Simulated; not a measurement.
The cost of calculations on CH2FOSi

CH2FOSi (SMILES O=C[SiH]F) has 6 atoms, and is taken here as neutral and with spin multiplicity 2. A geometry optimisation at the CAM-B3LYP-D4/cc-pVDZ level (70 basis functions) took 23 s, on 2 threads of an Arm Neoverse V2.

Neighbour distances at the start include: Si–F 1.60 Å, Si–C 1.84 Å, C–O 1.23 Å, Si–H 1.44 Å. Geometry optimisations, computed with an electronic-structure code. Settings: unrestricted.

Method        Basis                    Energy (hartree)  Dipole (D)  Wall time  Hardware
PBE-D4        def2-SVP (70 functions)  −503.22364        2.43        26 s       1 thread, Intel Xeon 6975P-C (Granite Rapids)
CAM-B3LYP-D4  cc-pVDZ (70 functions)   −503.78199        2.87        23 s       2 threads, Arm Neoverse V2

No ratio is drawn from the two times, since the runs differ in hardware and settings.

The CAM-B3LYP-D4/cc-pVDZ run was launched with:
    dft run input.yaml --threads 2 --pin off --max-ram 3072MiB --backend cpu --events-out ev --progress --plain --runs-dir out

Times are wall-clock times, each measured once on a shared host, where other jobs can slow it. The times of the program are those of a development build of December 2026. Unless noted, its times include a search for a lower state from other starts. The results hold for the settings shown, and need not be converged.
